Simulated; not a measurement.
# What PBE and full CI cost for S3

S3 has 3 atoms, and is taken here with a charge of −2 and with spin multiplicity 3, which need not be its ground state. A run at the full CI/STO-3G level (27 basis functions) finished in 2.0 s, on 1 thread of an Arm Neoverse V1.

Neighbour distances: S–S 2.03 Å. Single points, computed with an electronic-structure code. Settings: STO-3G (27 functions); unrestricted. Hardware for each run: 1 thread of an Arm Neoverse V1.

| Method | Energy (hartree) | Correlation energy (hartree) | Wall time | Notes |
| --- | --- | --- | --- | --- |
| PBE | −1180.06592 | – | 2.3 s |  |
| SVWN5 | −1176.41806 | – | 1.4 s |  |
| r²SCAN | −1180.57868 | – | 7.5 s |  |
| HF | −1178.75150 | – | 0.64 s |  |
| B3LYP | −1180.60894 | – | 2.7 s |  |
| HSE06 | −1180.21174 | – | 3.9 s |  |
| PBE0 | −1180.23259 | – | 3.0 s |  |
| B2PLYP | −1180.09747 | – | 4.8 s | 15 frozen orbitals |
| MP2 | −1178.77450 | −0.02300 | 1.4 s | 15 frozen orbitals |
| RPA@PBE | −1178.84271 | −0.13367 | 4.2 s | 15 frozen orbitals |
| CCSD(T) | −1178.79543 | −0.04392 | 1.5 s | 15 frozen orbitals |
| full CI | −1178.79921 | – | 2.0 s | 15 frozen orbitals |

No ratio to PBE is drawn for the higher levels, because of different settings or searches for a lower state. MP2 gives 52 % of the correlation energy of CCSD(T). The T1 diagnostic reaches 0.055, so coupled cluster is less dependable here than usual.

The full CI run was launched with `dft run input.yaml --threads 1 --pin off --max-ram 2610MiB --events-out events.jsonl --progress --plain --runs-dir runs`.

Each time is the wall time of a single run on a shared host, where other jobs can slow it. The program was a development build of December 2026, and later builds may differ in speed. Unless noted, its times include a search for a lower state from other starts. Results belong to these settings; their convergence is not shown here.
